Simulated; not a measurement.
# CHSi3 at 2 levels of theory: results, times and hardware

CHSi3 (SMILES [Si]#C[Si]#[SiH]) has 5 atoms, and is taken here as neutral and with spin multiplicity 2. A run at the r²SCAN-D4/def2-SVP level (73 basis functions) took 4.8 s, on 1 thread of an Arm Neoverse V1. Every run below took under ten seconds.

Neighbour distances: Si–Si 2.20 Å, Si–C 1.75 Å, Si–H 1.56 Å. Single points, computed with an electronic-structure code. Settings: unrestricted. Hardware for each run: 1 thread of an Arm Neoverse V1.
- r²SCAN-D4 (def2-SVP, 73 functions; no search from other starts): 4.8 s; energy −906.60111 hartree
- HF (STO-3G, 33 functions): 2.3 s; energy −894.51721 hartree

No cost ratio is given, since the runs differ in settings. ⟨S²⟩ of the unrestricted determinant reaches 1.95, against 0.75 for a pure spin state.

The r²SCAN-D4/def2-SVP run was launched with `dft run input.yaml --threads 1 --pin off --max-ram 2610MiB --events-out events.jsonl --progress --plain --runs-dir runs`.

Times are wall-clock times, each measured once on a host shared with other jobs, which makes it rough. The program was a development build of December 2026, and later builds may differ in speed. Unless noted, its times include a search for a lower state from other starts. The results hold for the settings shown, and need not be converged.
